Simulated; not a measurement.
# How long does MP2 take for GdCl6?

GdCl6 has 7 atoms, and is taken here with a charge of −3 and with spin multiplicity 8, which need not be its ground state. A run at the MP2/def2-TZVP level (315 basis functions) needed 23 s, on 4 threads of an AMD EPYC 7R43 (Zen 3), building on an earlier run.

Neighbour distances: Gd–Cl 2.74 Å. Single points, run with an electronic-structure code. Settings: def2-TZVP (315 functions); unrestricted; no search from other starts; core potential; started from an earlier run. Each one ran with 4 threads of an AMD EPYC 7R43 (Zen 3).
- PBE-D4 (also forces): 18 s; energy −3526.13412 hartree
- r²SCAN-D4 (also forces): 35 s; energy −3526.97620 hartree
- LC-ωPBE: 22 s; energy −3526.52787 hartree
- PBE0-D4: 36 s; energy −3526.27455 hartree
- PBE-QIDH (34 frozen orbitals): 41 s; energy −3525.36041 hartree
- MP2 (34 frozen orbitals): 23 s; energy −3522.95510 hartree, correlation energy −2.09013 hartree

No ratio to PBE-D4 is drawn for the higher levels, because of different settings or a start from an earlier run. The highest filled level lies above zero in at least one run, where the extra charge is then held only by the finite basis.

The MP2 run was launched with `dft run in.yaml --threads 4 --pin off --events-out ev --progress --plain --max-ram 9574MiB`.

Each time is the wall time of a single run on a shared host, where other jobs can slow it. The times of the program are those of a development build of December 2026. The results hold for the settings shown, and need not be converged.
